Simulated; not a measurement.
What LDA and B3LYP cost for WPH4F5

WPH4F5 has 11 atoms, and is taken here as neutral and with spin multiplicity 1. A geometry optimisation at the B3LYP/def2-SVP level (140 basis functions) finished in 67 s, on 4 threads of an Arm Neoverse V1.

Neighbour distances at the start: W–F 1.86 to 1.88 Å, W–H 1.69 Å, P–H 1.42 to 1.43 Å. No bond of normal length joins WHF5 and PH3, which come within 2.13 Å. Geometry optimisation, computed with an electronic-structure code. Settings: def2-SVP (140 functions); core potential. B3LYP took 67 s on 4 threads of an Arm Neoverse V1. Result: energy −909.79165 hartree, dipole 0.89 D.

Neighbour distances at the start: W–F 1.85 to 1.86 Å, W–H 1.72 Å, P–H 1.44 to 1.45 Å. No bond of normal length joins WHF5 and PH3, which come within 1.86 Å. Geometry optimisation, run with an electronic-structure code. Settings: def2-SVP (140 functions); core potential. LDA took 20 s on 4 threads of an Arm Neoverse V2. Result: energy −905.20691 hartree, dipole 1.13 D.

The B3LYP run was launched with:
    dft run input.yaml --threads 4 --pin off --max-ram 5120MiB --backend cpu --events-out ev --progress --plain --runs-dir out

Times are wall-clock times, each measured once on a host shared with other jobs, which makes it rough. The program was a development build of December 2026, and later builds may differ in speed. Unless noted, its times include a search for a lower state from other starts. Results belong to these settings; their convergence is not shown here.
